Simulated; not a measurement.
# What PBE and CCSD(T) cost for C2H3Zn

C2H3Zn has 6 atoms, and is taken here with a charge of −1 and with spin multiplicity 1. A run at the CCSD(T)/def2-TZVPPD level (192 basis functions) took 1.8 min, on 2 threads of an Arm Neoverse N1. Every run below took under five minutes.

Neighbour distances: Zn–C 1.85 Å, C–C 1.32 Å, Zn–H 1.57 Å, C–H 1.10 to 1.11 Å. Single points, run with an electronic-structure code. Settings: def2-TZVPPD (192 functions). Each one ran with 2 threads of an Arm Neoverse N1.
- PBE-D4: 6.0 s; energy −1856.98754 hartree
- r²SCAN-D4: 9.5 s; energy −1857.29122 hartree
- B3LYP-D4: 5.5 s; energy −1857.41916 hartree
- PBE0-D4: 4.8 s; energy −1857.00283 hartree, HOMO–LUMO gap 2.43 eV
- ωB97M-V: 19 s; energy −1857.21052 hartree
- CCSD(T) (11 frozen orbitals): 1.8 min; energy −1856.05311 hartree, correlation energy −0.87313 hartree

At the same numerical settings on the same kind of machine, r²SCAN-D4 took about 1.6 times as long as PBE-D4, ωB97M-V about 3.2 times and CCSD(T) about 18 times. The highest filled level lies above zero in at least one run, where the extra charge is then held only by the finite basis.

The CCSD(T) run was launched with `dft run in.yaml --threads 2 --pin off --events-out ev --progress --plain --max-ram 4352MiB`.

Each time is the wall time of a single run on a host shared with other jobs, which makes it rough. The times of the program are those of a development build of December 2026. Unless noted, its times include a search for a lower state from other starts. Results belong to these settings; their convergence is not shown here.
